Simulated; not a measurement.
# How long does PBE0 take for C10H23AlO?

C10H23AlO has 35 atoms, and is taken here as neutral and with spin multiplicity 3, which need not be its ground state. A run at the PBE0-D4/def2-SVP level (287 basis functions) needed 86 s, on 4 threads of an Arm Neoverse V1. Every run below took under five minutes.

Neighbour distances include: Al–O 2.01 Å, Al–C 1.99 to 2.00 Å, C–O 1.44 to 1.45 Å, C–C 1.53 to 1.55 Å. Single points, run with an electronic-structure code. Settings: def2-SVP (287 functions); unrestricted; no search from other starts. Hardware for each run: 4 threads of an Arm Neoverse V1.

| Method | Energy (hartree) | Wall time | Notes |
| --- | --- | --- | --- |
| PBE-D4 | −711.20084 | 22 s | started from an earlier run |
| r²SCAN-D4 | −711.63533 | 42 s | started from an earlier run |
| PBE0-D4 | −711.28928 | 86 s |  |

No ratio to PBE-D4 is drawn for r²SCAN-D4 or PBE0-D4, because of different settings or a start from an earlier run.

The PBE0-D4 run was launched with `dft run in.yaml --threads 4 --pin off --events-out ev --progress --plain --max-ram 6963MiB`.

Times are wall-clock times, each measured once on a host shared with other jobs, which makes it rough. The program was a development build of December 2026, and later builds may differ in speed. Results belong to these settings; their convergence is not shown here.
